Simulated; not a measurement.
C3H6BNO at 8 levels of theory: results, times and hardware

C3H6BNO (SMILES BC1OCC1=N) has 12 atoms, and is taken here as neutral and with spin multiplicity 1. A run at the CCSD(T)/def2-TZVPP level (270 basis functions) took 3.9 min, on 4 threads of an Arm Neoverse V2. Every run below took under five minutes.

Neighbour distances include: C–O 1.43 to 1.45 Å, C–N 1.25 Å, C–C 1.51 to 1.52 Å, B–C 1.55 Å. Single points, computed with an electronic-structure code. Each run used 4 threads of an Arm Neoverse V2.

Method     Basis                       Energy (hartree)  Correlation energy (hartree)  HOMO–LUMO gap (eV)  Dipole (D)  Wall time  Notes
PBE-D4     def2-TZVPP (270 functions)  −272.43783        –                             3.21                1.71        2.7 s      also forces
r²SCAN-D4  def2-TZVPP (270 functions)  −272.61418        –                             3.88                1.68        5.5 s      also forces
B3LYP-D4   def2-TZVPP (270 functions)  −272.79297        –                             5.29                1.64        4.9 s      also forces
PBE0-D4    def2-TZVPP (270 functions)  −272.45516        –                             5.76                –           3.0 s
ωB97X-V    def2-TZVPP (270 functions)  −272.69068        –                             10.39               –           8.0 s
B2PLYP     def2-TZVPP (270 functions)  −272.54481        –                             –                   –           6.5 s      6 frozen orbitals
MP2        def2-QZVPP (522 functions)  −272.20451        −1.07943                      –                   –           28 s       6 frozen orbitals
CCSD(T)    def2-TZVPP (270 functions)  −272.20634        −1.09335                      –                   –           3.9 min    6 frozen orbitals

With matching settings and hardware, r²SCAN-D4/def2-TZVPP took about 2.1 times as long as PBE-D4/def2-TZVPP, and B3LYP-D4/def2-TZVPP about 1.8 times. No ratio to PBE-D4/def2-TZVPP is drawn for the other higher levels, since the runs differ in settings.

The CCSD(T)/def2-TZVPP run was launched with:
    dft run in.yaml --threads 4 --pin off --events-out ev --progress --plain --max-ram 10444MiB

Each time is the wall time of a single run on a shared host, where other jobs can slow it. The times of the program are those of a development build of December 2026. Unless noted, its times include a search for a lower state from other starts. Results belong to these settings; their convergence is not shown here.
